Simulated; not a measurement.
# GeOCl: results and run times by method

GeOCl has 3 atoms, and is taken here with a charge of +1 and with spin multiplicity 1. A run at the CCSDTQ/STO-3G level (32 basis functions) finished in 15 s, on 1 thread of an Arm Neoverse V1. Every run below took under a minute.

Neighbour distances: Ge–Cl 2.17 Å, Ge–O 1.66 Å. Single points, computed with an electronic-structure code. Each run used 1 thread of an Arm Neoverse V1.

| Method | Basis | Energy (hartree) | Correlation energy (hartree) | Wall time | Notes |
| --- | --- | --- | --- | --- | --- |
| PBE | cc-pVDZ (59 functions) | −2611.45234 | – | 14 s | unrestricted |
| r²SCAN | cc-pVDZ (59 functions) | −2611.93860 | – | 36 s | unrestricted; also forces |
| HF | cc-pVDZ (59 functions) | −2609.36000 | – | 10 s | unrestricted |
| B3LYP | cc-pVDZ (59 functions) | −2612.07205 | – | 11 s | unrestricted |
| HSE06 | cc-pVDZ (59 functions) | −2611.51007 | – | 14 s | unrestricted |
| r²SCAN0 | cc-pVDZ (59 functions) | −2611.89456 | – | 28 s | unrestricted |
| B2PLYP | cc-pVDZ (59 functions) | −2611.39034 | – | 21 s | 20 frozen orbitals; unrestricted |
| MP2 | cc-pVDZ (59 functions) | −2609.71993 | −0.42136 | 3.3 s | 20 frozen orbitals |
| RPA@PBE | cc-pVDZ (59 functions) | −2609.90539 | −0.65246 | 18 s | 20 frozen orbitals; unrestricted |
| BCCD(T) | cc-pVDZ (59 functions) | −2609.75653 | −0.45796 | 12 s | 20 frozen orbitals |
| CCSDT(Q) | cc-pVDZ (59 functions) | −2609.76194 | −0.46335 | 31 s | 20 frozen orbitals |
| CCSDTQ | STO-3G (32 functions) | −2580.06192 | −0.19044 | 15 s | 20 frozen orbitals |

At the same numerical settings on the same kind of machine, BCCD(T)/cc-pVDZ took about 3.5 times as long as MP2/cc-pVDZ, and CCSDT(Q)/cc-pVDZ about 9.3 times. No ratio to MP2/cc-pVDZ is drawn for RPA@PBE/cc-pVDZ or CCSDTQ/STO-3G, since the runs differ in settings. ⟨S²⟩ of the unrestricted determinant reaches 0.94, against 0.00 for a pure spin state. MP2/cc-pVDZ gives 92 % of the correlation energy of BCCD(T)/cc-pVDZ. The T1 diagnostic reaches 0.062, so coupled cluster is less dependable here than usual.

The CCSDTQ/STO-3G run was launched with `dft run in.yaml --threads 1 --pin off --events-out ev --progress --plain --max-ram 2393MiB`.

Each time is the wall time of a single run on a shared host, where other jobs can slow it. The program was a development build of December 2026, and later builds may differ in speed. Unless noted, its times include a search for a lower state from other starts. Results belong to these settings; their convergence is not shown here.
